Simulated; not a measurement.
# The cost of calculations on C4H4BBrSe

C4H4BBrSe (SMILES Bc1cc(Br)c[se]1) has 11 atoms, and is taken here as neutral and with spin multiplicity 1. A run at the CCSD(T)/def2-SVP level (154 basis functions) finished in 2.4 min, on 2 threads of an Intel Xeon at 2.5 GHz (Skylake/Cascade Lake). Every run below took under five minutes.

Neighbour distances include: C–Br 1.89 Å, C–Se 1.84 to 1.89 Å, C–C 1.38 to 1.42 Å, B–C 1.52 Å. Single points, computed with an electronic-structure code. Hardware for each run: 2 threads of an Intel Xeon at 2.5 GHz (Skylake/Cascade Lake).

| Method | Basis | Energy (hartree) | Correlation energy (hartree) | Wall time | Notes |
| --- | --- | --- | --- | --- | --- |
| MP2 | def2-TZVPP (307 functions) | −5152.05128 | −1.28342 | 45 s | 23 frozen orbitals |
| CCSD(T) | def2-SVP (154 functions) | −5151.09785 | −1.14148 | 2.4 min | 23 frozen orbitals |

No ratio is drawn from the two times, since the runs differ in settings.

Another geometry was used too. Neighbour distances include: C–Br 1.90 Å, C–Se 1.84 to 1.89 Å, C–C 1.37 to 1.40 Å, B–C 1.53 Å. Single point, computed with an electronic-structure code. Settings: def2-SVP (154 functions); no search from other starts. r²SCAN-D4 took 9.3 s on 2 threads of an Intel Xeon at 2.5 GHz (Skylake/Cascade Lake). Result: energy −5154.50518 hartree, HOMO–LUMO gap 3.25 eV.

The CCSD(T)/def2-SVP run was launched with `dft run input.yaml --threads 2 --pin off --max-ram 5220MiB --events-out events.jsonl --progress --plain --runs-dir runs`.

Each time is the wall time of a single run on a host shared with other jobs, which makes it rough. The program was a development build of December 2026, and later builds may differ in speed. Unless noted, its times include a search for a lower state from other starts. The results hold for the settings shown, and need not be converged.
